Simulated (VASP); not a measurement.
# The cost of calculations on Al13Si3C3N13

The system is a periodic cell of composition Al13Si3C3N13. A run at the HSE06 level (96 atoms, 1×1×1 k mesh) needed 3.9 min in VASP, on one NVIDIA H100 GPU and 1 MPI rank on an Intel Xeon Platinum 8481C (Sapphire Rapids).

Cell: 96 atoms, space group P1, edges of 9.347, 10.777 and 10.000 Å, angles of 90°, 10.49 Å³ per atom. Single points with forces and stress, computed with VASP 6.6.1. Settings: plane waves to 520 eV with PAW (Al, C, N, Si); no spin polarisation.

| Method | k mesh | Gap (eV) | Pressure (GPa) | Largest force (eV/Å) | Wall time | Hardware | Notes |
| --- | --- | --- | --- | --- | --- | --- | --- |
| PBEsol | 1×1×1 shifted | 3.44 | 0.1 | 0.044 | 54 min | 1 MPI rank, Intel Xeon Platinum 8259CL (Cascade Lake) | symmetry off |
| HSE06 | 1×1×1 | 4.19 | −2.1 | 0.212 | 3.9 min | 1 × NVIDIA H100 + 1 MPI rank, Intel Xeon Platinum 8481C (Sapphire Rapids) | PRECFOCK = Fast |

No cost ratio is given, since the runs differ in hardware and settings. The time of HSE06 includes a first step with PBE, which took 42 s.

Each step of the HSE06 run was launched with `mpirun -np 1 vasp_gam > vasp.out`.

Each time is the wall time of a single run on a shared host, where other jobs can slow it. Other jobs may have used the GPU too. Gaps are read on the k mesh, which can miss the band edges. The results hold for the settings shown, and need not be converged.
